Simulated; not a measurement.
# Timings for C6H18AlN: PBE, CCSD(T) and more

C6H18AlN (SMILES CN(C)C.[CH3][Al]([CH3])[CH3]) has 26 atoms, and is taken here as neutral and with spin multiplicity 1. A run at the CCSD(T)/def2-TZVPPD level (613 basis functions) took 44 s, on one NVIDIA H100 GPU and 11 threads of an AMD EPYC 7R13 (Zen 3).

Neighbour distances: Al–C 1.96 Å, C–N 1.43 to 1.44 Å, C–H 1.09 to 1.12 Å. No bond of normal length joins C3H9N and C3H9Al, which come within 2.29 Å. Single points, computed with an electronic-structure code.

| Method | Basis | Energy (hartree) | Correlation energy (hartree) | HOMO–LUMO gap (eV) | Wall time | Hardware | Notes |
| --- | --- | --- | --- | --- | --- | --- | --- |
| PBE-D4 | def2-TZVPPD (613 functions) | −536.23567 | – | – | 2.2 s | 1 × NVIDIA H100 + 11 threads, AMD EPYC 7R13 (Zen 3) |  |
| revPBE-D4 | def2-TZVPPD (613 functions) | −536.68389 | – | – | 2.8 s | 1 × NVIDIA H100 + 11 threads, AMD EPYC 7R13 (Zen 3) |  |
| B97M-V | def2-TZVPPD (613 functions) | −536.71954 | – | – | 3.1 s | 1 × NVIDIA H100 + 11 threads, AMD EPYC 7R13 (Zen 3) |  |
| r²SCAN-D4 | def2-TZVPPD (613 functions) | −536.56946 | – | – | 2.5 s | 1 × NVIDIA H100 + 11 threads, AMD EPYC 7R13 (Zen 3) |  |
| HF | STO-3G (62 functions) | −527.71441 | – | – | 0.25 s | 11 threads, AMD EPYC 7R13 (Zen 3) |  |
| B3LYP-D4 | def2-TZVPPD (613 functions) | −536.85220 | – | – | 2.9 s | 1 × NVIDIA H100 + 11 threads, AMD EPYC 7R13 (Zen 3) |  |
| HSE06-D4 | def2-TZVPPD (613 functions) | −536.28475 | – | – | 3.0 s | 1 × NVIDIA H100 + 11 threads, AMD EPYC 7R13 (Zen 3) |  |
| PBE0-D4 | def2-TZVPPD (613 functions) | −536.31088 | – | 6.36 | 2.3 s | 1 × NVIDIA H100 + 11 threads, AMD EPYC 7R13 (Zen 3) |  |
| B2PLYP | def2-TZVPPD (613 functions) | −536.37649 | – | – | 4.2 s | 1 × NVIDIA H100 + 11 threads, AMD EPYC 7R13 (Zen 3) | 12 frozen orbitals |
| MP2 | def2-QZVPPD (1111 functions) | −535.65988 | −1.47394 | – | 5.5 s | 1 × NVIDIA H100 + 11 threads, AMD EPYC 7R13 (Zen 3) | 12 frozen orbitals |
| CCSD(T) | def2-TZVPPD (613 functions) | −535.70824 | −1.54296 | – | 44 s | 1 × NVIDIA H100 + 11 threads, AMD EPYC 7R13 (Zen 3) | 12 frozen orbitals |

No ratio to PBE-D4/def2-TZVPPD is drawn for the higher levels, because of different settings or a GPU on a shared host.

The CCSD(T)/def2-TZVPPD run was launched with `dft run in.yaml --threads 11 --pin off --events-out ev --progress --plain --max-ram 174080MiB --backend cuda --devices 0, --max-vram 75GiB`.

Times are wall-clock times, each measured once on a shared host, where other jobs can slow it. The program was a development build of December 2026, and later builds may differ in speed. Unless noted, its times include a search for a lower state from other starts. The results hold for the settings shown, and need not be converged.
